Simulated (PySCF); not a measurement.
# C4H8BrClSi at 2 levels of theory: results, times and hardware

C4H8BrClSi (SMILES ClC1C[SiH2]CC1Br) has 15 atoms, and is taken here as neutral and with spin multiplicity 1. A run at the PBE0/def2-SVP level (164 basis functions) finished in 9.4 s in PySCF, on 1 thread of an Arm Neoverse V2. Every run below took under a minute.

Neighbour distances include: C–Br 1.97 Å, C–Cl 1.79 Å, Si–C 1.91 Å, C–C 1.52 Å. Single point, run with PySCF 2.14.0 (with in-house routines). Settings: def2-SVP (164 functions); density fitting; continuum solvent, cyclohexane. PBE0 took 9.4 s on 1 thread of an Arm Neoverse V2. Result: energy −3479.68347 hartree, HOMO–LUMO gap 7.49 eV, dipole 3.51 D.

Another geometry was used too. Neighbour distances include: C–Br 1.96 Å, C–Cl 1.78 Å, Si–C 1.91 to 1.92 Å, C–C 1.53 to 1.54 Å. Single point, run with PySCF 2.14.0 (with in-house routines). Settings: pcseg-1 (159 functions); density fitting. OLYP took 18 s on 1 thread of an Arm Neoverse V2. Result: energy −3481.40377 hartree, HOMO–LUMO gap 5.20 eV, dipole 2.90 D.

Times are wall-clock times, each measured once on a shared host, where other jobs can slow it. Results belong to these settings; their convergence is not shown here.
